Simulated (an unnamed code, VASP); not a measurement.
How long does r²SCAN take for Be2SeO4?

The system is a crystal of composition Be2SeO4. A run at the r²SCAN level (14 atoms, 4×4×6 k mesh) took 2.3 min in the unnamed code, on 1 thread of an Arm Neoverse N1.

Starting cell: 14 atoms, space group Pmn2_1, edges of 5.706, 6.244 and 4.576 Å, angles of 90°, 11.65 Å³ per atom. Relaxation of cell and atoms, computed with VASP 6.6.1. Settings: plane waves to 600 eV with PAW (Be, O, Se); a 4×4×6 k mesh; no spin polarisation; PBE. Result: relaxed volume 11.72 Å³/atom, gap 2.73 eV.

Another cell: 14 atoms, space group Pmn2_1, edges of 5.704, 6.362 and 4.574 Å, angles of 90°, 11.86 Å³ per atom. Single point with forces and stress, run with the unnamed code. Settings: plane waves to 500 eV with PAW; a 4×4×6 k mesh; no spin polarisation. r²SCAN took 2.3 min on 1 thread of an Arm Neoverse N1. Result: gap 3.17 eV, pressure −4.4 GPa, largest force 0.804 eV/Å.

The forces show that the atoms are well away from equilibrium.

The r²SCAN run was launched with:
    dft run input.yaml --threads 1 --pin off --max-ram 2560MiB --backend cpu --events-out ev --progress --plain --runs-dir out

Times are wall-clock times, each measured once on a shared host, where other jobs can slow it. The times of the unnamed code are those of a development build of December 2026. Gaps are read on the k mesh, which can miss the band edges. Results belong to these settings; their convergence is not shown here.
